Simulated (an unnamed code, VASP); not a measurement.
# The cost of calculations on HgPb2Se3

The system is a crystal of composition HgPb2Se3. A relaxation of cell and atoms at the r²SCAN+rVV10 level (6 atoms, 6×6×6 k mesh) needed 34 min in VASP, with 1 MPI rank on an Intel Xeon (Emerald Rapids).

Starting cell: 6 atoms, space group P6/mmm, edges of 7.550, 7.550 and 3.800 Å, angles of 90°, 90° and 120°, 31.26 Å³ per atom. Relaxation of cell and atoms, run with VASP 6.6.1. Settings: plane waves to 550 eV with PAW (Hg, Pb_d, Se); a 6×6×6 k mesh; no spin polarisation. r²SCAN+rVV10 took 34 min with 1 MPI rank on an Intel Xeon (Emerald Rapids). Result: relaxed volume 31.53 Å³/atom, no gap.

The time of r²SCAN+rVV10 includes a first relaxation with PBE, which took 5.0 min.

Starting cell: 6 atoms, space group P6/mmm, edges of 7.417, 7.417 and 4.093 Å, angles of 90°, 90° and 120°, 32.50 Å³ per atom. Relaxation of cell and atoms, run with the unnamed code. Settings: plane waves to 420 eV with PAW; a 6×6×6 k mesh; no spin polarisation; PBEsol. Result: relaxed volume 31.26 Å³/atom, no gap.

Each step of the r²SCAN+rVV10 run was launched with `mpirun -np 1 vasp_std > vasp.out`.

Each time is the wall time of a single run on a shared host, where other jobs can slow it. The unnamed code was a development build of December 2026. Results belong to these settings; their convergence is not shown here.
